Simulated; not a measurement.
# C2H7Ga: results and run times by method

C2H7Ga has 10 atoms, and is taken here as neutral and with spin multiplicity 1. A run at the CCSD(T)/def2-TZVPP level (208 basis functions) finished in 61 s, on 4 threads of an Arm Neoverse V2. Every run below took under five minutes.

Neighbour distances: Ga–C 1.78 Å, Ga–H 1.53 Å, C–H 1.08 to 1.09 Å. No bond of normal length joins CH3Ga and CH4, which come within 2.61 Å. The geometry need not be a minimum. Single points, run with an electronic-structure code. Each one ran with 4 threads of an Arm Neoverse V2.

| Method | Basis | Energy (hartree) | Correlation energy (hartree) | HOMO–LUMO gap (eV) | Wall time | Notes |
| --- | --- | --- | --- | --- | --- | --- |
| LDA | def2-TZVPP (208 functions) | −2001.40406 | – | – | 0.85 s |  |
| PBE-D4 | def2-TZVPP (208 functions) | −2004.81725 | – | – | 1.2 s |  |
| B97M-V | def2-TZVPP (208 functions) | −2004.85852 | – | – | 6.0 s |  |
| r²SCAN-D4 | def2-TZVPP (208 functions) | −2005.16125 | – | – | 2.8 s |  |
| HF | STO-3G (35 functions) | −1979.67139 | – | – | 0.15 s |  |
| B3LYP-D4 | def2-TZVPP (208 functions) | −2005.29665 | – | – | 1.7 s |  |
| PBE0-D4 | def2-TZVPP (208 functions) | −2004.86808 | – | 4.34 | 1.9 s |  |
| ωB97M-V | def2-TZVPP (208 functions) | −2005.05606 | – | – | 5.5 s |  |
| PBE-QIDH | def2-TZVPP (208 functions) | −2004.51404 | – | – | 3.7 s | 11 frozen orbitals |
| MP2 | def2-QZVPP (413 functions) | −2003.91581 | −0.87819 | – | 16 s | 11 frozen orbitals |
| RPA@PBE | def2-TZVPP (208 functions) | −2003.96002 | −1.01597 | – | 3.8 s | 11 frozen orbitals |
| CCSD(T) | def2-TZVPP (208 functions) | −2003.65630 | −0.66337 | – | 61 s | 11 frozen orbitals |

At the same numerical settings on the same kind of machine, PBE-QIDH/def2-TZVPP took about 3.0 times as long as PBE-D4/def2-TZVPP, RPA@PBE/def2-TZVPP about 3.0 times and CCSD(T)/def2-TZVPP about 49 times. No ratio to PBE-D4/def2-TZVPP is drawn for MP2/def2-QZVPP, since the runs differ in settings.

The CCSD(T)/def2-TZVPP run was launched with `dft run in.yaml --threads 4 --pin off --events-out ev --progress --plain --max-ram 9574MiB`.

Times are wall-clock times, each measured once on a shared host, where other jobs can slow it. The program was a development build of December 2026, and later builds may differ in speed. Unless noted, its times include a search for a lower state from other starts. The results hold for the settings shown, and need not be converged.
